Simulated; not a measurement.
# Timings for Hf2H2O5: PBE, CCSD(T) and more

Hf2H2O5 has 9 atoms, and is taken here with a charge of +1 and with spin multiplicity 2. A run at the CCSD(T)/def2-SVP level (144 basis functions) needed 4.7 min, on 4 threads of an Arm Neoverse V2, building on an earlier run.

Neighbour distances include: Hf–Hf 2.99 Å, Hf–O 1.93 to 2.01 Å, O–O 1.51 Å, Hf–H 1.88 Å. Single points, run with an electronic-structure code. Settings: unrestricted; no search from other starts; core potential. Each run used 4 threads of an Arm Neoverse V2.

| Method | Basis | Energy (hartree) | Correlation energy (hartree) | Wall time | Notes |
| --- | --- | --- | --- | --- | --- |
| PBE-D4 | def2-TZVP (247 functions) | −473.14258 | – | 6.5 s | started from an earlier run |
| B97M-V | def2-TZVP (247 functions) | −473.36109 | – | 20 s | started from an earlier run |
| PBE0-D4 | def2-TZVP (247 functions) | −473.02123 | – | 15 s |  |
| CCSD(T) | def2-SVP (144 functions) | −471.42904 | −1.41981 | 4.7 min | 5 frozen orbitals; started from an earlier run |

No ratio to PBE-D4/def2-TZVP is drawn for B97M-V/def2-TZVP, PBE0-D4/def2-TZVP or CCSD(T)/def2-SVP, because of different settings or a start from an earlier run.

The CCSD(T)/def2-SVP run was launched with `dft run in.yaml --threads 4 --pin off --events-out ev --progress --plain --max-ram 4787MiB`.

Each time is the wall time of a single run on a host shared with other jobs, which makes it rough. The times of the program are those of a development build of December 2026. The results hold for the settings shown, and need not be converged.
